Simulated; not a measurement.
# GeSiH3Br: results and run times by method

GeSiH3Br (SMILES [SiH2]1[GeH-][Br+]1) has 6 atoms, and is taken here as neutral and with spin multiplicity 1. A run at the CCSD(T)/def2-TZVP level (151 basis functions) needed 33 s, on 2 threads of an Intel Xeon Platinum 8259CL (Cascade Lake). Every run below took under a minute.

Neighbour distances include: Ge–Br 2.76 Å, Si–Br 2.33 Å, Ge–Si 2.41 Å, Ge–H 1.60 Å. Single points, run with an electronic-structure code. Each run used 2 threads of an Intel Xeon Platinum 8259CL (Cascade Lake).

| Method | Basis | Energy (hartree) | Correlation energy (hartree) | HOMO–LUMO gap (eV) | Dipole (D) | Wall time | Notes |
| --- | --- | --- | --- | --- | --- | --- | --- |
| PBE0 | def2-TZVPD (181 functions) | −4941.79209 | – | 4.70 | 1.22 | 7.5 s | also forces |
| CCSD(T) | def2-TZVP (151 functions) | −4939.15967 | −0.68231 | – | – | 33 s | 23 frozen orbitals |

No cost ratio is given, since the runs differ in settings.

Another geometry was used too. Neighbour distances include: Ge–Br 2.58 Å, Si–Br 2.48 Å, Ge–Si 2.38 Å, Ge–H 1.64 Å. Single point, computed with an electronic-structure code. Settings: def2-SVP (97 functions); no search from other starts. r²SCAN-D4 took 1.7 s on 2 threads of an Intel Xeon Platinum 8259CL (Cascade Lake). Result: energy −4941.75142 hartree, HOMO–LUMO gap 3.50 eV.

The CCSD(T)/def2-TZVP run was launched with `dft run input.yaml --threads 2 --pin off --max-ram 4350MiB --events-out events.jsonl --progress --plain --runs-dir runs`.

Each time is the wall time of a single run on a shared host, where other jobs can slow it. The times of the program are those of a development build of December 2026. Unless noted, its times include a search for a lower state from other starts. Results belong to these settings; their convergence is not shown here.
